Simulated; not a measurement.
# Timings for CsSbO2: PBE and r²SCAN

The system is a crystal of composition CsSbO2. A run at the r²SCAN level (8 atoms, 3×3×4 k mesh) needed 22 s, on 1 thread of an Arm Neoverse V2. Every run below took under five minutes.

Starting cell: 8 atoms, space group C2/c, edges of 6.557, 6.557 and 5.680 Å, angles of 109.7°, 109.7° and 101.9°, 25.23 Å³ per atom. Relaxation of cell and atoms, run with an electronic-structure code. Settings: plane waves to 420 eV with PAW; a 6×6×6 k mesh; no spin polarisation. PBE took 2.6 min on 1 thread of an Arm Neoverse V1. Result: relaxed volume 25.50 Å³/atom, gap 2.41 eV.

Another cell: 8 atoms, space group C2/c, edges of 6.309, 6.309 and 5.543 Å, angles of 70.3°, 70.3° and 100.7°, 23.01 Å³ per atom. Single point with forces, stress and fields on a grid, run with an electronic-structure code. Settings: plane waves to 500 eV with PAW; a 3×3×4 k mesh; no spin polarisation. r²SCAN took 22 s on 1 thread of an Arm Neoverse V2. Result: gap 2.86 eV, pressure 2.8 GPa, largest force 0.935 eV/Å.

The forces show that the atoms are well away from equilibrium.

The r²SCAN run was launched with `dft run input.yaml --threads 1 --pin off --max-ram 2560MiB --backend cpu --events-out ev --progress --plain --runs-dir out`.

Each time is the wall time of a single run on a shared host, where other jobs can slow it. The program was a development build of December 2026, and later builds may differ in speed. Gaps are read on the k mesh, which can miss the band edges. Results belong to these settings; their convergence is not shown here.
